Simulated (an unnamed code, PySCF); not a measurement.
# What LDA and CCSD(T) cost for C4H6O2

C4H6O2 (SMILES O=CCC1CO1) has 12 atoms, and is taken here as neutral and with spin multiplicity 1. A run at the CCSD(T)/def2-TZVPP level (270 basis functions) took 2.2 min in the unnamed code, on 4 threads of an Intel Xeon Platinum 8488C (Sapphire Rapids). Every run below took under five minutes.

Neighbour distances: C–O 1.20 to 1.42 Å, C–C 1.46 to 1.50 Å, C–H 1.09 to 1.11 Å. Single points, run with the unnamed code. Hardware for each run: 4 threads of an Intel Xeon Platinum 8488C (Sapphire Rapids).

| Method | Basis | Energy (hartree) | Correlation energy (hartree) | HOMO–LUMO gap (eV) | Dipole (D) | Wall time | Notes |
| --- | --- | --- | --- | --- | --- | --- | --- |
| LDA | def2-TZVPP (270 functions) | −304.03051 | – | 3.76 | – | 0.95 s |  |
| BLYP-D4 | def2-TZVPP (270 functions) | −306.47287 | – | 3.93 | – | 1.4 s |  |
| B97M-V | def2-TZVPP (270 functions) | −306.50960 | – | 4.75 | – | 4.9 s |  |
| r²SCAN-D4 | def2-TZVPP (270 functions) | −306.38320 | – | 4.45 | 1.55 | 2.8 s | also forces |
| HSE06-D4 | def2-TZVPP (270 functions) | −306.19172 | – | 5.92 | – | 2.4 s |  |
| PBE0-D4 | def2-TZVPP (270 functions) | −306.20799 | – | 6.72 | – | 2.0 s |  |
| ωB97X-V | def2-TZVPP (270 functions) | −306.45663 | – | 11.61 | – | 4.5 s |  |
| B2PLYP | def2-TZVPP (270 functions) | −306.30997 | – | – | – | 4.2 s | 6 frozen orbitals |
| MP2 | def2-QZVPP (522 functions) | −305.96387 | −1.19471 | – | – | 20 s | 6 frozen orbitals |
| RPA@PBE | def2-TZVPP (270 functions) | −306.45478 | −1.76419 | – | – | 4.1 s | 6 frozen orbitals |
| CCSD(T) | def2-TZVPP (270 functions) | −305.94926 | −1.19392 | – | – | 2.2 min | 6 frozen orbitals |

At the same numerical settings on the same kind of machine, B2PLYP/def2-TZVPP took about 3.0 times as long as BLYP-D4/def2-TZVPP, RPA@PBE/def2-TZVPP about 2.9 times and CCSD(T)/def2-TZVPP about 94 times. No ratio to BLYP-D4/def2-TZVPP is drawn for r²SCAN-D4/def2-TZVPP or MP2/def2-QZVPP, since the runs differ in settings.

Another geometry was used too. Neighbour distances: C–O 1.20 to 1.40 Å, C–C 1.46 to 1.51 Å, C–H 1.08 to 1.11 Å. Single points with forces, computed with PySCF 2.14.0. Each one ran with 1 thread of an Intel Xeon at 2.5 GHz (Skylake/Cascade Lake).

| Method | Basis | Energy (hartree) | HOMO–LUMO gap (eV) | Dipole (D) |
| --- | --- | --- | --- | --- |
| BP86 | 6-31+G* (120 functions) | −306.42520 | 3.93 | 3.77 |
| TPSS | 6-31G (66 functions) | −306.35678 | 4.12 | 3.85 |
| HF | def2-SVP (114 functions) | −304.39566 | 15.28 | 4.29 |
| PBE0 | def2-SVP (114 functions) | −305.84923 | 6.75 | 3.60 |

The CCSD(T)/def2-TZVPP run was launched with `dft run in.yaml --threads 4 --pin off --events-out ev --progress --plain --max-ram 10444MiB`.

Times are wall-clock times, each measured once on a shared host, where other jobs can slow it. The unnamed code was a development build of December 2026, and later builds may differ in speed. Unless noted, its times include a search for a lower state from other starts. Results belong to these settings; their convergence is not shown here.
